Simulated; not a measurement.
# Timings for AlSiAsH2: r²SCAN, CCSD(T) and more

AlSiAsH2 (SMILES [AlH2][Si]#[As]) has 5 atoms, and is taken here as neutral and with spin multiplicity 1. A run at the CCSD(T)/def2-TZVPP level (160 basis functions) took 27 s, on 1 thread of an Intel Xeon 6975P-C (Granite Rapids).

Neighbour distances: Si–As 2.11 Å, Al–Si 2.37 Å, Al–H 1.58 Å. Single points, computed with an electronic-structure code. Each one ran with 1 thread of an Intel Xeon 6975P-C (Granite Rapids).

| Method | Basis | Energy (hartree) | HOMO–LUMO gap (eV) | Wall time | Notes |
| --- | --- | --- | --- | --- | --- |
| r²SCAN-D4 | def2-SVP (78 functions) | −2768.44667 | 2.06 | 1.1 s | no search from other starts |
| HF | STO-3G (38 functions) | −2734.94699 | – | 0.22 s |  |

No cost ratio is given, since the runs differ in settings.

Another geometry was used too. Neighbour distances: Si–As 2.10 Å, Al–Si 2.43 Å, Al–H 1.59 Å. Single point, run with an electronic-structure code. Settings: def2-TZVPP (160 functions). CCSD(T) (19 frozen orbitals) took 27 s on 1 thread of an Intel Xeon 6975P-C (Granite Rapids). Result: energy −2766.67139 hartree, correlation energy −0.49832 hartree.

The CCSD(T)/def2-TZVPP run was launched with `dft run input.yaml --threads 1 --pin off --max-ram 2610MiB --events-out events.jsonl --progress --plain --runs-dir runs`.

Times are wall-clock times, each measured once on a shared host, where other jobs can slow it. The times of the program are those of a development build of December 2026. Unless noted, its times include a search for a lower state from other starts. Results belong to these settings; their convergence is not shown here.
